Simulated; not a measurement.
# How long does r²SCAN take for WH3Cl4?

The system is a crystal of composition WH3Cl4. A run at the r²SCAN level (8 atoms, 10×10×10 k mesh) needed 78 s, on 1 thread of an Intel Xeon Platinum 8375C (Ice Lake).

Starting cell: 8 atoms, space group I4/m, edges of 7.494 Å, angles of 92.9°, 92.9° and 153.9°, 22.58 Å³ per atom. Relaxation of cell and atoms, computed with an electronic-structure code. Further output: fields on a grid. Settings: plane waves to 420 eV with PAW; a 10×10×10 k mesh; no spin polarisation. PBE took 5.7 min on 1 thread of an Intel Xeon Platinum 8375C (Ice Lake). Result: relaxed volume 26.21 Å³/atom, no gap.

Another cell: 8 atoms, space group I4/m, edges of 8.043 Å, angles of 92.5°, 92.5° and 155.7°, 26.21 Å³ per atom. Single point with forces and stress, computed with an electronic-structure code. Settings: plane waves to 500 eV with PAW; a 10×10×10 k mesh; no spin polarisation. r²SCAN took 78 s on 1 thread of an Intel Xeon Platinum 8375C (Ice Lake). Result: no gap, pressure −1.0 GPa, largest force 0.217 eV/Å.

The r²SCAN run was launched with `dft run input.yaml --threads 1 --pin off --max-ram 2560MiB --backend cpu --events-out ev --progress --plain --runs-dir out`.

Times are wall-clock times, each measured once on a shared host, where other jobs can slow it. The times of the program are those of a development build of December 2026. The results hold for the settings shown, and need not be converged.
